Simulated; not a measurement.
# Timings for NbPO5: PBE and r²SCAN

The system is a crystal of composition NbPO5. A run at the r²SCAN level (14 atoms, 4×4×6 k mesh) took 28 s, on 1 thread of an AMD EPYC 7R13 (Zen 3). Every run below took under a minute.

Cell: 14 atoms, space group P4/nmm, edges of 6.404, 6.404 and 4.122 Å, angles of 90°, 12.08 Å³ per atom. Single points with forces, stress, populations and field gradients, computed with an electronic-structure code. Settings: a 4×4×6 k mesh; no spin polarisation. Each run used 1 thread of an AMD EPYC 7R13 (Zen 3).

| Method | Basis | Gap (eV) | Pressure (GPa) | Largest force (eV/Å) | Wall time |
| --- | --- | --- | --- | --- | --- |
| PBE | PAW, 420 eV | 3.35 | 4.9 | 0.002 | 15 s |
| r²SCAN | PAW, 500 eV | 3.78 | −0.8 | 0.468 | 28 s |

No cost ratio is given, since the runs differ in settings.

The r²SCAN run was launched with `dft run input.yaml --threads 1 --pin off --max-ram 2560MiB --backend cpu --events-out ev --progress --plain --runs-dir out`.

Times are wall-clock times, each measured once on a host shared with other jobs, which makes it rough. The times of the program are those of a development build of December 2026. Gaps are read on the k mesh, which can miss the band edges. Results belong to these settings; their convergence is not shown here.
